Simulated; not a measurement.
# What HF and r²SCAN cost for GaN2H3IF

GaN2H3IF (SMILES N=[NH+][GaH-]([F])[I]) has 8 atoms, and is taken here as neutral and with spin multiplicity 1. A run at the r²SCAN-D4/def2-SVP level (115 basis functions) needed 2.9 s, on 2 threads of an Arm Neoverse V1.

Neighbour distances include: Ga–I 2.51 Å, Ga–F 1.76 Å, Ga–N 2.13 Å, N–N 1.23 Å. Single points, computed with an electronic-structure code. Each run used 2 threads of an Arm Neoverse V1.

| Method | Basis | Energy (hartree) | Wall time | Notes |
| --- | --- | --- | --- | --- |
| r²SCAN-D4 | def2-SVP (115 functions) | −2433.36442 | 2.9 s | no search from other starts; core potential |
| HF | STO-3G (63 functions) | −8958.85333 | 0.77 s |  |

No cost ratio is given, since the runs differ in settings.

The r²SCAN-D4/def2-SVP run was launched with `dft run input.yaml --threads 2 --pin off --max-ram 4350MiB --events-out events.jsonl --progress --plain --runs-dir runs`.

Times are wall-clock times, each measured once on a host shared with other jobs, which makes it rough. The times of the program are those of a development build of December 2026. Unless noted, its times include a search for a lower state from other starts. Results belong to these settings; their convergence is not shown here.
